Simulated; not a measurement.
# How long does HSE06 take for NbSi10N16?

The system is a supercell of composition NbSi10N16 with a charge of −3 per cell. A run at the HSE06 level (27 atoms, 1×1×1 shifted k mesh) took 4.6 s, on 8 threads of an Intel Xeon 6975P-C (Granite Rapids), building on an earlier run. Every run below took under ten seconds.

Cell: 27 atoms, edges of 7.663, 7.663 and 5.852 Å, angles of 90°, 90° and 120°, 11.02 Å³ per atom. Single points with forces, computed with an electronic-structure code. Settings: a 1×1×1 shifted k mesh; no spin polarisation. Each one ran with 8 threads of an Intel Xeon 6975P-C (Granite Rapids).

| Method | Basis | Gap (eV) | Largest force (eV/Å) | Wall time | Notes |
| --- | --- | --- | --- | --- | --- |
| LDA | PAW (an earlier set), 420 eV | 3.36 | 0.435 | 0.92 s |  |
| PBE | PAW (an earlier set), 550 eV | 3.45 | 0.014 | 1.1 s |  |
| r²SCAN | PAW (an earlier set), 500 eV | 3.84 | 0.463 | 1.5 s |  |
| HSE06 | PAW (an earlier set), 420 eV | 4.82 | 0.624 | 4.6 s | started from an earlier run; also populations and analysis of states |

No ratio to PBE is drawn for r²SCAN or HSE06, since the runs differ in settings. From LDA to HSE06 the gap goes from 3.36 to 4.82 eV.

The HSE06 run was launched with `dft run input.yaml --threads 8 --pin off --max-ram 18841MiB --backend cpu --events-out ev --progress --plain --runs-dir out`.

Times are wall-clock times, each measured once on a shared host, where other jobs can slow it. The program was a development build of December 2026, and later builds may differ in speed. Gaps lie between the cell's highest filled and lowest empty level on the k mesh. The 1×1×1 mesh is coarse, and a denser one would cost more. Results belong to these settings; their convergence is not shown here.
